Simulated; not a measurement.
# C33H23F3O at 3 levels of theory: results, times and hardware

C33H23F3O (SMILES COc1ccc(-c2ccc(-c3ccc(-c4ccc(-c5ccc(C(F)=C(F)F)cc5)cc4)cc3)cc2)cc1) has 60 atoms, and is taken here as neutral and with spin multiplicity 1. A run at the PBE0-D4/def2-SVP level (633 basis functions) needed 12 s, on one NVIDIA H100 GPU and 2 threads of an AMD EPYC 7R13 (Zen 3), building on an earlier run.

Neighbour distances: C–F 1.31 to 1.35 Å, C–O 1.35 to 1.41 Å, C–C 1.35 to 1.48 Å, C–H 1.09 to 1.10 Å. Single points, run with an electronic-structure code. Settings: def2-SVP (633 functions); no search from other starts; density fitting; started from an earlier run. Each one ran with one NVIDIA H100 GPU and 2 threads of an AMD EPYC 7R13 (Zen 3).
- PBE-D4: 12 s; energy −1643.03344 hartree, HOMO–LUMO gap 2.57 eV
- r²SCAN-D4 (also forces): 17 s; energy −1644.03460 hartree, HOMO–LUMO gap 2.77 eV, dipole 3.53 D
- PBE0-D4: 12 s; energy −1643.13678 hartree, HOMO–LUMO gap 4.08 eV

No ratio to PBE-D4 is drawn for r²SCAN-D4 or PBE0-D4, because of different settings or a start from an earlier run. A busy host probably lengthened the runs of PBE-D4, r²SCAN-D4 and PBE0-D4.

The PBE0-D4 run was launched with `dft run in.yaml --threads 2 --pin off --events-out ev --progress --plain --max-ram 32768MiB --backend cuda --devices 0, --max-vram 18GiB`.

Each time is the wall time of a single run on a host shared with other jobs, which makes it rough. Other jobs may have used the GPU too. The program was a development build of December 2026, and later builds may differ in speed. The results hold for the settings shown, and need not be converged.
